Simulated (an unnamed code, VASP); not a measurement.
# How long does r²SCAN take for Tl2SnS4?

The system is a crystal of composition Tl2SnS4. A relaxation of cell and atoms at the r²SCAN+rVV10 level (7 atoms, 4×4×6 k mesh) took 5.1 min in the unnamed code, on 4 threads of an Intel Xeon at 2.5 GHz (Skylake/Cascade Lake).

Starting cell: 7 atoms, space group Cmmm, edges of 6.983, 6.983 and 3.824 Å, angles of 90°, 90° and 107.8°, 25.36 Å³ per atom. Relaxation of cell and atoms, run with the unnamed code. Further output: fields on a grid. Settings: plane waves to 500 eV with PAW; a 4×4×6 k mesh; no spin polarisation. r²SCAN+rVV10 took 5.1 min on 4 threads of an Intel Xeon at 2.5 GHz (Skylake/Cascade Lake). Result: relaxed volume 25.65 Å³/atom, no gap.

The cell is the same as at the start above. Single point with forces and stress, run with VASP 6.6.1. Settings: plane waves to 500 eV with PAW (S, Sn_d, Tl_d); a 4×4×6 k mesh; no spin polarisation; PBEsol. Result: no gap, pressure 0.0 GPa, largest force 0.005 eV/Å.

The r²SCAN+rVV10 run was launched with `dft run input.yaml --threads 4 --pin off --max-ram 4608MiB --backend cpu --events-out ev --progress --plain --runs-dir out`.

Times are wall-clock times, each measured once on a shared host, where other jobs can slow it. The times of the unnamed code are those of a development build of December 2026. The results hold for the settings shown, and need not be converged.
